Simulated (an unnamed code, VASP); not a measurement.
# C8S16 at 2 levels of theory: results, times and hardware

The system is a disordered cell of composition C8S16. A relaxation of the atoms at the r²SCAN-D3(BJ) level (24 atoms, 1×1×1 k mesh) needed 4.4 min in the unnamed code, on 2 threads of an Arm Neoverse V1.

Starting cell: 24 atoms, edges of 8.963 Å, angles of 90°, 30.00 Å³ per atom. Relaxation of the atoms, run with the unnamed code. Settings: plane waves to 500 eV with PAW; a 1×1×1 k mesh; no spin polarisation. r²SCAN-D3(BJ) took 4.4 min on 2 threads of an Arm Neoverse V1. Result: gap 3.24 eV.

Another structure of this composition: 24 atoms, edges of 9.283 Å, angles of 90°, 33.33 Å³ per atom. Single point with forces and stress, run with VASP 6.6.1. Settings: plane waves to 520 eV with PAW (C, S); a 1×1×1 k mesh; no spin polarisation. PBEsol result: pressure −0.4 GPa, largest force 0.256 eV/Å.

The r²SCAN-D3(BJ) run was launched with `dft run input.yaml --threads 2 --pin off --max-ram 5120MiB --backend cpu --events-out ev --progress --plain --runs-dir out`.

Each time is the wall time of a single run on a shared host, where other jobs can slow it. The times of the unnamed code are those of a development build of December 2026. Gaps lie between the cell's highest filled and lowest empty level on the k mesh. The 1×1×1 mesh is coarse, and a denser one would cost more. The results hold for the settings shown, and need not be converged.
